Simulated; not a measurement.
# C3H12B2Si at 3 levels of theory: results, times and hardware

C3H12B2Si (SMILES CBCBC[SiH3]) has 18 atoms, and is taken here as neutral and with spin multiplicity 1. A run at the CCSD(T)/def2-SVP level (148 basis functions) finished in 24 s, on 4 threads of an Arm Neoverse V1. Every run below took under a minute.

Neighbour distances include: Si–C 1.90 Å, B–C 1.56 to 1.57 Å, Si–H 1.49 Å, C–H 1.10 to 1.11 Å. Single points, computed with an electronic-structure code. Each one ran with 4 threads of an Arm Neoverse V1.

| Method | Basis | Energy (hartree) | Correlation energy (hartree) | Wall time | Notes |
| --- | --- | --- | --- | --- | --- |
| MP2 | def2-TZVPP (365 functions) | −459.82680 | −0.85740 | 8.4 s | 10 frozen orbitals |
| CCSD(T) | def2-SVP (148 functions) | −459.49907 | −0.81295 | 24 s | 10 frozen orbitals |

No cost ratio is given, since the runs differ in settings.

Another geometry was used too. Neighbour distances include: Si–C 1.91 Å, B–C 1.55 to 1.58 Å, Si–H 1.46 to 1.47 Å, C–H 1.09 Å. Single point, run with an electronic-structure code. Settings: def2-SVP (148 functions); no search from other starts. r²SCAN-D4 took 2.1 s on 4 threads of an Arm Neoverse V1. Result: energy −460.36898 hartree.

The CCSD(T)/def2-SVP run was launched with `dft run input.yaml --threads 4 --pin off --max-ram 7830MiB --events-out events.jsonl --progress --plain --runs-dir runs`.

Each time is the wall time of a single run on a shared host, where other jobs can slow it. The program was a development build of December 2026, and later builds may differ in speed. Unless noted, its times include a search for a lower state from other starts. The results hold for the settings shown, and need not be converged.
